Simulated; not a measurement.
# GeSiH3: results and run times by method

GeSiH3 has 5 atoms, and is taken here with a charge of +1 and with spin multiplicity 3, which need not be its ground state. A run at the CCSDT(Q)/cc-pVDZ level (60 basis functions) needed 32 s, on 1 thread of an Arm Neoverse V1. Every run below took under a minute.

Neighbour distances: Ge–Si 2.35 Å, Ge–H 1.60 Å, Si–H 1.49 Å. Single points, run with an electronic-structure code.

| Method | Basis | Energy (hartree) | Correlation energy (hartree) | Wall time | Hardware | Notes |
| --- | --- | --- | --- | --- | --- | --- |
| PBE | cc-pVDZ (60 functions) | −2367.39866 | – | 3.1 s | 1 thread, Arm Neoverse V1 | unrestricted |
| r²SCAN | cc-pVDZ (60 functions) | −2367.82547 | – | 9.0 s | 1 thread, Arm Neoverse V1 | unrestricted |
| HF | cc-pVDZ (60 functions) | −2365.65732 | – | 1.7 s | 1 thread, Arm Neoverse V1 | unrestricted |
| B3LYP | cc-pVDZ (60 functions) | −2367.93354 | – | 3.7 s | 1 thread, Arm Neoverse V1 | unrestricted |
| PBE0 | cc-pVDZ (60 functions) | −2367.48012 | – | 3.9 s | 1 thread, Arm Neoverse V1 | unrestricted |
| ωB97M-V | cc-pVDZ (60 functions) | −2367.71587 | – | 17 s | 1 thread, Arm Neoverse V1 | unrestricted |
| PBE-QIDH | cc-pVDZ (60 functions) | −2366.99341 | – | 5.0 s | 1 thread, Arm Neoverse V1 | 19 frozen orbitals; unrestricted |
| RPA@PBE | cc-pVDZ (60 functions) | −2365.94570 | −0.32351 | 4.7 s | 1 thread, Arm Neoverse V1 | 19 frozen orbitals; unrestricted |
| CCSD(T) | cc-pVDZ (60 functions) | −2365.84368 | −0.18636 | 6.0 s | 1 thread, Arm Neoverse V1 | 19 frozen orbitals; unrestricted |
| CCSD(T) | cc-pVTZ (119 functions) | −2365.96451 | −0.22027 | 12 s | 1 × NVIDIA H100 + 2 threads, AMD EPYC 7R13 (Zen 3) | 19 frozen orbitals; unrestricted; also forces |
| CCSDT(Q) | cc-pVDZ (60 functions) | −2365.84563 | −0.18831 | 32 s | 1 thread, Arm Neoverse V1 | 19 frozen orbitals; unrestricted |
| full CI | STO-3G (30 functions) | −2338.90244 | – | 0.99 s | 1 thread, Arm Neoverse V1 | 19 frozen orbitals; restricted open-shell |

No ratio to PBE/cc-pVDZ is drawn for the higher levels, because of different hardware or settings or searches for a lower state. CCSDT(Q)/cc-pVDZ lies 1.95 millihartree below CCSD(T)/cc-pVDZ. A busy host probably lengthened the run of CCSD(T)/cc-pVTZ.

The CCSDT(Q)/cc-pVDZ run was launched with `dft run in.yaml --threads 1 --pin off --events-out ev --progress --plain --max-ram 2393MiB`.

Each time is the wall time of a single run on a shared host, where other jobs can slow it. Other jobs may have used the GPU too. The program was a development build of December 2026, and later builds may differ in speed. Unless noted, its times include a search for a lower state from other starts. The results hold for the settings shown, and need not be converged.
